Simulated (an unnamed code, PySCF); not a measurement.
# C5H8BClO at 3 levels of theory: results, times and hardware

C5H8BClO (SMILES C=CC=C(Cl)OBC) has 16 atoms, and is taken here as neutral and with spin multiplicity 1. An NMR calculation at the PBE0/pcSseg-1 level (183 basis functions) finished in PySCF, on 1 thread of an Arm Neoverse V2.

Neighbour distances include: C–Cl 1.74 Å, C–O 1.34 Å, B–O 1.34 Å, C–C 1.33 to 1.44 Å. Single points, run with the unnamed code. Hardware for each run: 4 threads of an Arm Neoverse V2.
- r²SCAN-D4 (def2-SVP, 156 functions; no search from other starts): 2.3 s; energy −755.05560 hartree
- HF (STO-3G, 52 functions): 0.22 s; energy −744.46512 hartree

No ratio is drawn from the two times, since the runs differ in settings.

Another geometry was used too. Neighbour distances include: C–Cl 1.74 Å, C–O 1.33 Å, B–O 1.34 Å, C–C 1.33 to 1.44 Å. NMR calculation with field gradients and fields on a grid, computed with PySCF 2.14.0 (with in-house routines). Settings: pcSseg-1 (183 functions); density fitting; PBE0. Result: mean C shielding 77.4 ppm, mean H shielding 27.69 ppm, HOMO–LUMO gap 5.29 eV.

The r²SCAN-D4/def2-SVP run was launched with `dft run input.yaml --threads 4 --pin off --max-ram 7830MiB --events-out events.jsonl --progress --plain --runs-dir runs`.

Each time is the wall time of a single run on a shared host, where other jobs can slow it. The times of the unnamed code are those of a development build of December 2026. Unless noted, its times include a search for a lower state from other starts. The results hold for the settings shown, and need not be converged.
